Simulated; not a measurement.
# The cost of calculations on Ti2SnTe2

The system is a crystal of composition Ti2SnTe2. A run at the r²SCAN level (5 atoms, 12×12×12 k mesh) finished in 2.7 min, on 1 thread of an Arm Neoverse V1. Every run below took under five minutes.

Starting cell: 5 atoms, space group R-3m, edges of 6.207 Å, angles of 55.5°, 30.28 Å³ per atom. Relaxation of cell and atoms, run with an electronic-structure code. Settings: plane waves to 420 eV with PAW; a 4×4×4 k mesh; no spin polarisation. PBE took 1.9 min on 1 thread of an Arm Neoverse V1. Result: relaxed volume 28.56 Å³/atom, no gap.

Another cell: 5 atoms, space group R-3m, edges of 10.439 Å, angles of 21.1°, 25.72 Å³ per atom. Single point with forces and stress, computed with an electronic-structure code. Settings: plane waves to 500 eV with PAW; a 12×12×12 k mesh; no spin polarisation. r²SCAN took 2.7 min on 1 thread of an Arm Neoverse V1. Result: no gap, pressure −0.4 GPa, largest force 0.161 eV/Å.

The r²SCAN run was launched with `dft run input.yaml --threads 1 --pin off --max-ram 2560MiB --backend cpu --events-out ev --progress --plain --runs-dir out`.

Each time is the wall time of a single run on a shared host, where other jobs can slow it. The program was a development build of December 2026, and later builds may differ in speed. Results belong to these settings; their convergence is not shown here.
